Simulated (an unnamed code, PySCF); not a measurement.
# The cost of calculations on C4H4OS

C4H4OS (SMILES CC(=O)C=C=S) has 10 atoms, and is taken here as neutral and with spin multiplicity 1. A run at the CCSD(T)/def2-SVP level (108 basis functions) took 11 s in the unnamed code, on 2 threads of an Intel Xeon.

Neighbour distances: C–S 1.55 Å, C–O 1.21 Å, C–C 1.30 to 1.51 Å, C–H 1.08 to 1.09 Å. NMR calculations, run with PySCF 2.14.0 (with in-house routines). Settings: density fitting.
- OLYP (pcSseg-1, 129 functions; also field gradients and a triplet excitation): mean C shielding 47.8 ppm, mean H shielding 28.62 ppm, HOMO–LUMO gap 2.53 eV
- PBE0 (pcSseg-1, 129 functions; also field gradients and a triplet excitation): mean C shielding 42.8 ppm, mean H shielding 28.52 ppm, HOMO–LUMO gap 4.43 eV
- ωB97X (STO-3G, 38 functions): mean C shielding 128.0 ppm, mean H shielding 30.34 ppm, HOMO–LUMO gap 9.26 eV

No ratio to OLYP/pcSseg-1 is drawn for PBE0/pcSseg-1 or ωB97X/STO-3G, since the runs differ in hardware or settings.

Another geometry was used too. Neighbour distances: C–S 1.56 Å, C–O 1.21 Å, C–C 1.32 to 1.51 Å, C–H 1.10 Å. Single points, computed with the unnamed code. Each run used 2 threads of an Intel Xeon.
- MP2 (def2-TZVPP, 253 functions; 10 frozen orbitals): 8.7 s; energy −627.27895 hartree, correlation energy −1.03222 hartree
- CCSD(T) (def2-SVP, 108 functions; 10 frozen orbitals): 11 s; energy −626.75241 hartree, correlation energy −0.90857 hartree

No ratio is drawn from the two times, since the runs differ in settings.

Neighbour distances: C–S 1.55 Å, C–O 1.21 Å, C–C 1.30 to 1.51 Å, C–H 1.08 to 1.09 Å. Single point, computed with the unnamed code. Settings: def2-SVP (108 functions); no search from other starts. r²SCAN-D4 took 1.9 s on 2 threads of an Intel Xeon. Result: energy −627.75903 hartree.

The CCSD(T)/def2-SVP run was launched with `dft run input.yaml --threads 2 --pin off --max-ram 4350MiB --events-out events.jsonl --progress --plain --runs-dir runs`.

Times are wall-clock times, each measured once on a host shared with other jobs, which makes it rough. The unnamed code was a development build of December 2026, and later builds may differ in speed. Unless noted, its times include a search for a lower state from other starts. Results belong to these settings; their convergence is not shown here.
